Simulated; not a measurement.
InAlNH3F at 2 levels of theory: results, times and hardware

InAlNH3F (SMILES [NH2][Al]([F])[InH]) has 7 atoms, and is taken here as neutral and with spin multiplicity 2. A run at the r²SCAN-D4/def2-SVP level (87 basis functions) needed 3.9 s, on 2 threads of an Arm Neoverse V2.

Neighbour distances include: In–Al 3.04 Å, Al–F 1.70 Å, Al–N 1.79 Å, In–H 2.09 Å. Single points, run with an electronic-structure code. Settings: unrestricted. Each run used 2 threads of an Arm Neoverse V2.

Method     Basis                    Energy (hartree)  Wall time  Notes
r²SCAN-D4  def2-SVP (87 functions)  −588.78715        3.9 s      no search from other starts; core potential
HF         STO-3G (49 functions)    −6075.33011       0.89 s

No cost ratio is given, since the runs differ in settings. ⟨S²⟩ of the unrestricted determinant reaches 0.90, against 0.75 for a pure spin state.

The r²SCAN-D4/def2-SVP run was launched with:
    dft run input.yaml --threads 2 --pin off --max-ram 4350MiB --events-out events.jsonl --progress --plain --runs-dir runs

Times are wall-clock times, each measured once on a shared host, where other jobs can slow it. The program was a development build of December 2026, and later builds may differ in speed. Unless noted, its times include a search for a lower state from other starts. The results hold for the settings shown, and need not be converged.
